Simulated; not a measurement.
# The cost of calculations on Ga3P3H6

Ga3P3H6 has 12 atoms, and is taken here as neutral and with spin multiplicity 3, which need not be its ground state. A run at the RPA@r²SCAN/cc-pVTZ-DK level (315 basis functions) finished in 79 s, on 4 threads of an Intel Xeon at 2.7 GHz.

Neighbour distances: Ga–P 2.31 to 2.33 Å, Ga–H 1.57 Å, P–H 1.43 to 1.44 Å. Single points, run with an electronic-structure code. Settings: unrestricted; no search from other starts. Each run used 4 threads of an Intel Xeon at 2.7 GHz.
- PBE-D4 (def2-TZVP, 291 functions; started from an earlier run): 14 s; energy −6800.90568 hartree
- r²SCAN-D4 (def2-TZVP, 291 functions; started from an earlier run): 56 s; energy −6802.13488 hartree
- PBE0-D4 (def2-TZVP, 291 functions): 77 s; energy −6801.10073 hartree
- RPA@r²SCAN (cc-pVTZ-DK, 315 functions; no frozen orbitals): 79 s; energy −6856.63937 hartree, correlation energy −1.98868 hartree

No ratio to PBE-D4/def2-TZVP is drawn for r²SCAN-D4/def2-TZVP, PBE0-D4/def2-TZVP or RPA@r²SCAN/cc-pVTZ-DK, because of different settings or a start from an earlier run.

The RPA@r²SCAN/cc-pVTZ-DK run was launched with `dft run in.yaml --threads 4 --pin off --events-out ev --progress --plain --max-ram 4787MiB`.

Each time is the wall time of a single run on a shared host, where other jobs can slow it. The times of the program are those of a development build of December 2026. The results hold for the settings shown, and need not be converged.
